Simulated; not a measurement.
# Timings for CH4LiSi: PBE, CCSD(T) and more

CH4LiSi has 7 atoms, and is taken here as neutral and with spin multiplicity 2. A run at the CCSD(T)/def2-TZVPP level (148 basis functions) needed 47 s, on 2 threads of an Arm Neoverse V2.

Neighbour distances include: Si–C 1.79 Å, Li–Si 2.49 Å, Li–C 2.08 Å, Si–H 1.49 Å. Single points, computed with an electronic-structure code. Settings: def2-TZVPP (148 functions); unrestricted. Each run used 2 threads of an Arm Neoverse V2.
- PBE-D4: 4.3 s; energy −337.25931 hartree
- r²SCAN-D4: 5.5 s; energy −337.43268 hartree
- B3LYP-D4: 3.6 s; energy −337.52874 hartree
- PBE0-D4: 2.8 s; energy −337.29804 hartree
- ωB97M-V: 11 s; energy −337.42380 hartree
- CCSD(T) (6 frozen orbitals): 47 s; energy −336.92881 hartree, correlation energy −0.38609 hartree

No ratio to PBE-D4 is drawn for the higher levels, because of different settings or searches for a lower state.

The CCSD(T) run was launched with `dft run in.yaml --threads 2 --pin off --events-out ev --progress --plain --max-ram 4352MiB`.

Times are wall-clock times, each measured once on a host shared with other jobs, which makes it rough. The program was a development build of December 2026, and later builds may differ in speed. Unless noted, its times include a search for a lower state from other starts. Results belong to these settings; their convergence is not shown here.
